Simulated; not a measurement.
What HF and r²SCAN cost for BSi2NH7Cl

BSi2NH7Cl (SMILES B[SiH](Cl)N[SiH3]) has 12 atoms, and is taken here as neutral and with spin multiplicity 1. A run at the r²SCAN-D4/def2-SVP level (117 basis functions) took 3.3 s, on 2 threads of an AMD EPYC 7R43 (Zen 3). Every run below took under ten seconds.

Neighbour distances include: Si–Cl 2.06 Å, Si–N 1.74 Å, B–Si 1.95 Å, Si–H 1.46 to 1.47 Å. Single points, computed with an electronic-structure code. Hardware for each run: 2 threads of an AMD EPYC 7R43 (Zen 3).

Method     Basis                     Energy (hartree)  HOMO–LUMO gap (eV)  Wall time  Notes
r²SCAN-D4  def2-SVP (117 functions)  −1122.52098       3.03                3.3 s      no search from other starts
HF         STO-3G (44 functions)     −1108.05405       –                   0.41 s

No ratio is drawn from the two times, since the runs differ in settings.

The r²SCAN-D4/def2-SVP run was launched with:
    dft run input.yaml --threads 2 --pin off --max-ram 5220MiB --events-out events.jsonl --progress --plain --runs-dir runs

Times are wall-clock times, each measured once on a shared host, where other jobs can slow it. The program was a development build of December 2026, and later builds may differ in speed. Unless noted, its times include a search for a lower state from other starts. The results hold for the settings shown, and need not be converged.
